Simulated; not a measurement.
# Si2HOF at 2 levels of theory: results, times and hardware

Si2HOF has 5 atoms, and is taken here with a charge of +1 and with spin multiplicity 2. A run at the r²SCAN-D4/def2-SVP level (69 basis functions) needed 1.8 s, on 1 thread of an Intel Xeon 6975P-C (Granite Rapids). Every run below took under ten seconds.

Neighbour distances: Si–F 1.59 Å, Si–O 1.52 Å, Si–H 1.52 Å. No bond of normal length joins SiHF and SiO, which come within 1.55 Å. Single points, computed with an electronic-structure code. Settings: unrestricted. Hardware for each run: 1 thread of an Intel Xeon 6975P-C (Granite Rapids).

| Method | Basis | Energy (hartree) | Wall time | Notes |
| --- | --- | --- | --- | --- |
| r²SCAN-D4 | def2-SVP (69 functions) | −753.88272 | 1.8 s | no search from other starts |
| HF | STO-3G (29 functions) | −743.41215 | 0.36 s |  |

No cost ratio is given, since the runs differ in settings.

The r²SCAN-D4/def2-SVP run was launched with `dft run input.yaml --threads 1 --pin off --max-ram 2610MiB --events-out events.jsonl --progress --plain --runs-dir runs`.

Each time is the wall time of a single run on a host shared with other jobs, which makes it rough. The times of the program are those of a development build of December 2026. Unless noted, its times include a search for a lower state from other starts. The results hold for the settings shown, and need not be converged.
